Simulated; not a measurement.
How long does r²SCAN take for B26GeP27?

The system is a supercell of composition B26GeP27 with a charge of +1 per cell. A run at the r²SCAN level (54 atoms, 3×3×3 k mesh) needed 3.0 min, on 1 thread of an Arm Neoverse V1. Every run below took under five minutes.

Starting cell: 54 atoms, edges of 9.627 Å, angles of 60°, 11.68 Å³ per atom. Relaxation of the atoms, run with an electronic-structure code. Further output: populations and field gradients. Settings: plane waves to 420 eV with PAW; a 3×3×3 k mesh; no spin polarisation. PBE took 4.3 min on 1 thread of an Arm Neoverse V1. Result: gap 1.14 eV.

Cell: 54 atoms, edges of 9.627 Å, angles of 60°, 11.68 Å³ per atom. Its atoms' positions may differ from those above. Single point with forces, stress, populations and field gradients, run with an electronic-structure code. Settings: plane waves to 500 eV with PAW; a 3×3×3 k mesh; no spin polarisation. r²SCAN took 3.0 min on 1 thread of an Arm Neoverse V1. Result: gap 1.31 eV, largest force 0.285 eV/Å.

The r²SCAN run was launched with:
    dft run input.yaml --threads 1 --pin off --max-ram 3072MiB --backend cpu --events-out ev --progress --plain --runs-dir out

Each time is the wall time of a single run on a shared host, where other jobs can slow it. The times of the program are those of a development build of December 2026. Gaps lie between the cell's highest filled and lowest empty level on the k mesh. The results hold for the settings shown, and need not be converged.
